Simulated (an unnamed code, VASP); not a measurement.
# What PBE and HSE06 cost for SnSb

The system is a crystal of composition SnSb. A run at the HSE06 level (2 atoms, 5×5×5 k mesh) needed 7.8 min in VASP, with 1 MPI rank on an Intel Xeon Platinum 8488C (Sapphire Rapids).

Cell: 2 atoms, space group Pm-3m, edges of 3.803 Å, angles of 90°, 27.51 Å³ per atom. Single points, computed with VASP 6.6.1. Settings: no spin polarisation. Hardware for each run: 1 MPI rank on an Intel Xeon Platinum 8488C (Sapphire Rapids).

| Method | Basis | k mesh | Gap (eV) | Pressure (GPa) | Wall time |
| --- | --- | --- | --- | --- | --- |
| PBE | PAW (Sb, Sn_d), 520 eV | 5×5×5 | none | −0.1 | 7.6 s |
| r²SCAN | PAW (Sb, Sn_d), 520 eV | 9×9×9 | none | −0.4 | 54 s |
| HSE06 | PAW (Sb, Sn_d), 400 eV | 5×5×5 | none | −2.3 | 7.8 min |

No ratio to PBE is drawn for r²SCAN or HSE06, since the runs differ in settings. The times of r²SCAN and HSE06 include a first step with PBE, which took 13 s and 4.5 s.

The cell is the same as above. Single points with forces, computed with the unnamed code. Settings: no spin polarisation.

| Method | Basis | k mesh | Gap (eV) | Pressure (GPa) | Hardware | Notes |
| --- | --- | --- | --- | --- | --- | --- |
| PBE | all-electron LAPW | 5×5×5 | none | 0.0 | 1 thread, AMD EPYC 9R45 (Zen 5) | also stress |
| r²SCAN+rVV10 | PAW, 500 eV | 7×7×7 | none | −1.4 | 1 thread, Arm Neoverse V2 | also stress, bands on a path and fields on a grid |
| HSE06 | PAW, 600 eV | 5×5×5 | none | – | 4 threads, Intel Xeon 6975P-C (Granite Rapids) |  |

No ratio to PBE is drawn for r²SCAN+rVV10 or HSE06, since the runs differ in hardware and settings.

Each step of the HSE06 (VASP) run was launched with `mpirun -np 1 vasp_std > vasp.out`.

Times are wall-clock times, each measured once on a host shared with other jobs, which makes it rough. The unnamed code was a development build of December 2026. The results hold for the settings shown, and need not be converged.
